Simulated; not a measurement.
# How long does r²SCAN take for C3HAlNa?

C3HAlNa (SMILES [C]1[Al][Na]2[CH][C]12) has 6 atoms, and is taken here as neutral and with spin multiplicity 2. A run at the r²SCAN-D4/def2-SVP level (80 basis functions) took 3.6 s, on 1 thread of an Intel Xeon 6975P-C (Granite Rapids). Every run below took under ten seconds.

Neighbour distances include: Na–Al 2.81 Å, Al–C 1.88 Å, Na–C 2.38 to 2.69 Å, C–C 1.30 to 1.31 Å. Single points, computed with an electronic-structure code. Settings: unrestricted. Each one ran with 1 thread of an Intel Xeon 6975P-C (Granite Rapids).
- r²SCAN-D4 (def2-SVP, 80 functions; no search from other starts): 3.6 s; energy −519.15362 hartree
- HF (STO-3G, 34 functions): 0.64 s; energy −511.42903 hartree

No ratio is drawn from the two times, since the runs differ in settings. ⟨S²⟩ of the unrestricted determinant reaches 1.08, against 0.75 for a pure spin state.

The r²SCAN-D4/def2-SVP run was launched with `dft run input.yaml --threads 1 --pin off --max-ram 2610MiB --events-out events.jsonl --progress --plain --runs-dir runs`.

Each time is the wall time of a single run on a host shared with other jobs, which makes it rough. The times of the program are those of a development build of December 2026. Unless noted, its times include a search for a lower state from other starts. Results belong to these settings; their convergence is not shown here.
